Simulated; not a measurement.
# MnZn3: results and run times by method

The system is a crystal of composition MnZn3. A relaxation of cell and atoms at the r²SCAN level (8 atoms, 4×4×4 k mesh) needed 2.4 min, on 1 thread of an Arm Neoverse V2. Every run below took under five minutes.

Starting cell: 8 atoms, space group Pm-3n, edges of 4.863 Å, angles of 90°, 14.37 Å³ per atom. Relaxations of cell and atoms, computed with an electronic-structure code. Further output: populations. Settings: a 4×4×4 k mesh; spin-polarised.

| Method | Basis | Relaxed volume (Å³/atom) | Gap (eV) | Net moment (μB) | Wall time | Hardware |
| --- | --- | --- | --- | --- | --- | --- |
| PBE | PAW, 420 eV | 15.34 | none | 8.04 | 32 s | 1 thread, Intel Xeon 6975P-C (Granite Rapids) |
| r²SCAN | PAW, 500 eV | 15.08 | none | 8.67 | 2.4 min | 1 thread, Arm Neoverse V2 |

No cost ratio is given, since the runs differ in hardware and settings.

The r²SCAN run was launched with `dft run input.yaml --threads 1 --pin off --max-ram 3072MiB --backend cpu --events-out ev --progress --plain --runs-dir out`.

Each time is the wall time of a single run on a host shared with other jobs, which makes it rough. The times of the program are those of a development build of December 2026. Some runs may not have reached the lowest state. Results belong to these settings; their convergence is not shown here.
